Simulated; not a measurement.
# Timings for CH2GeSn: HF and r²SCAN

CH2GeSn (SMILES [CH2]=[Ge]=[Sn]) has 5 atoms, and is taken here as neutral and with spin multiplicity 3, which need not be its ground state. A run at the r²SCAN-D4/def2-SVP level (82 basis functions) needed 2.5 s, on 2 threads of an Intel Xeon Platinum 8259CL (Cascade Lake). Every run below took under ten seconds.

Neighbour distances: Sn–Ge 2.47 Å, Ge–C 1.83 Å, C–H 1.08 Å. Single points, computed with an electronic-structure code. Settings: unrestricted. Each run used 2 threads of an Intel Xeon Platinum 8259CL (Cascade Lake).
- r²SCAN-D4 (def2-SVP, 82 functions; no search from other starts; core potential): 2.5 s; energy −2330.29763 hartree
- HF (STO-3G, 52 functions): 6.6 s; energy −8053.48690 hartree

No cost ratio is given, since the runs differ in settings. ⟨S²⟩ of the unrestricted determinant reaches 2.50, against 2.00 for a pure spin state.

The r²SCAN-D4/def2-SVP run was launched with `dft run input.yaml --threads 2 --pin off --max-ram 4350MiB --events-out events.jsonl --progress --plain --runs-dir runs`.

Times are wall-clock times, each measured once on a host shared with other jobs, which makes it rough. The program was a development build of December 2026, and later builds may differ in speed. Unless noted, its times include a search for a lower state from other starts. The results hold for the settings shown, and need not be converged.
